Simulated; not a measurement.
# The cost of calculations on CH3AgF3OP

CH3AgF3OP (SMILES C[O][Ag-][P+](F)(F)F) has 10 atoms, and is taken here as neutral and with spin multiplicity 1. A run at the CCSD(T)/def2-TZVPP level (295 basis functions) finished in 11 s, on one NVIDIA H100 GPU and 2 threads of an AMD EPYC 7R13 (Zen 3). Every run below took under a minute.

Neighbour distances include: Ag–P 2.24 Å, Ag–O 1.96 Å, P–F 1.55 Å, C–O 1.39 Å. Single points, run with an electronic-structure code. Settings: core potential. Each one ran with one NVIDIA H100 GPU and 2 threads of an AMD EPYC 7R13 (Zen 3).

| Method | Basis | Energy (hartree) | Correlation energy (hartree) | HOMO–LUMO gap (eV) | Dipole (D) | Wall time | Notes |
| --- | --- | --- | --- | --- | --- | --- | --- |
| LDA | def2-TZVPP (295 functions) | −899.02980 | – | 2.62 | – | 2.1 s |  |
| BLYP-D4 | def2-TZVPP (295 functions) | −903.25811 | – | 2.70 | – | 2.1 s |  |
| B97M-V | def2-TZVPP (295 functions) | −903.09018 | – | 3.01 | – | 5.5 s |  |
| r²SCAN-D4 | def2-TZVPP (295 functions) | −903.17278 | – | 3.03 | 3.72 | 2.6 s | also forces |
| HSE06-D4 | def2-TZVPP (295 functions) | −902.75031 | – | 3.88 | – | 3.4 s |  |
| LC-ωPBE | def2-TZVPP (295 functions) | −903.00705 | – | 9.35 | – | 6.0 s |  |
| PBE0-D4 | def2-TZVPP (295 functions) | −902.77563 | – | 4.65 | – | 4.2 s |  |
| PBE-QIDH | def2-TZVPP (295 functions) | −902.57931 | – | – | – | 4.3 s | 10 frozen orbitals |
| MP2 | def2-QZVPP (533 functions) | −902.18466 | −2.22273 | – | – | 4.9 s | 10 frozen orbitals |
| RPA@PBE | def2-TZVPP (295 functions) | −902.74032 | −2.93048 | – | – | 11 s | 10 frozen orbitals |
| CCSD(T) | def2-TZVPP (295 functions) | −901.98815 | −2.06062 | – | – | 11 s | 10 frozen orbitals |

No ratio to LDA/def2-TZVPP is drawn for the higher levels, because of different settings or a GPU on a shared host.

The CCSD(T)/def2-TZVPP run was launched with `dft run in.yaml --threads 2 --pin off --events-out ev --progress --plain --max-ram 32768MiB --backend cuda --devices 0, --max-vram 18GiB`.

Each time is the wall time of a single run on a shared host, where other jobs can slow it. Other jobs may have used the GPU too. The times of the program are those of a development build of December 2026. Unless noted, its times include a search for a lower state from other starts. The results hold for the settings shown, and need not be converged.
